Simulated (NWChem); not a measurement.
# What HF and r²SCAN cost for InSiH4O

InSiH4O (SMILES [SiH3][O][InH]) has 7 atoms, and is taken here as neutral and with spin multiplicity 2. A run at the r²SCAN/def2-SVP level (78 basis functions) finished in 64 s in NWChem, on 1 thread of an Intel Xeon 6975P-C (Granite Rapids). Every run below took under five minutes.

Neighbour distances: In–O 2.00 Å, Si–O 1.62 Å, In–H 1.77 Å, Si–H 1.49 Å. Single points with forces, computed with NWChem 7.3.0. Settings: unrestricted. Each run used 1 thread of an Intel Xeon 6975P-C (Granite Rapids).
- r²SCAN (def2-SVP, 78 functions; core potential): 64 s; energy −557.11229 hartree, dipole 2.37 D
- HF (3-21G, 61 functions): 8.4 s; energy −6078.92620 hartree, dipole 2.63 D

No cost ratio is given, since the runs differ in settings.

The r²SCAN/def2-SVP run was launched with `nwchem a.nw > a.out`.

Each time is the wall time of a single run on a host shared with other jobs, which makes it rough. The results hold for the settings shown, and need not be converged.
